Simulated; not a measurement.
# C6H12O: results and run times by method

C6H12O (SMILES C=COCCCC) has 19 atoms, and is taken here as neutral and with spin multiplicity 3, which need not be its ground state. A run at the MP2/cc-pVDZ level (158 basis functions) took 11 s, on 4 threads of an Arm Neoverse V2.

Neighbour distances: C–O 1.34 to 1.42 Å, C–C 1.33 to 1.52 Å, C–H 1.08 to 1.10 Å. Single points, run with an electronic-structure code. Each one ran with 4 threads of an Arm Neoverse V2.

| Method | Basis | Energy (hartree) | Correlation energy (hartree) | Wall time | Notes |
| --- | --- | --- | --- | --- | --- |
| PBE0-DH | def2-SVPD (239 functions) | −310.30308 | – | 12 s | 7 frozen orbitals; unrestricted |
| MP2 | cc-pVDZ (158 functions) | −309.91461 | −1.01237 | 11 s | no frozen orbitals; restricted open-shell; also forces |

No cost ratio is given, since the runs differ in settings.

Another geometry was used too. Neighbour distances: C–O 1.35 to 1.43 Å, C–C 1.33 to 1.53 Å, C–H 1.08 to 1.10 Å. Single point with forces, computed with an electronic-structure code. Settings: def2-TZVP (289 functions); unrestricted. B3LYP-D4 took 11 s on 4 threads of an Intel Xeon. Result: energy −311.04454 hartree, dipole 1.44 D.

The MP2/cc-pVDZ run was launched with `dft run molecule.yaml --threads 4 --pin off --max-ram 12180MiB --events-out events.jsonl --progress --plain --runs-dir runs`.

Each time is the wall time of a single run on a shared host, where other jobs can slow it. The program was a development build of December 2026, and later builds may differ in speed. Unless noted, its times include a search for a lower state from other starts. Results belong to these settings; their convergence is not shown here.
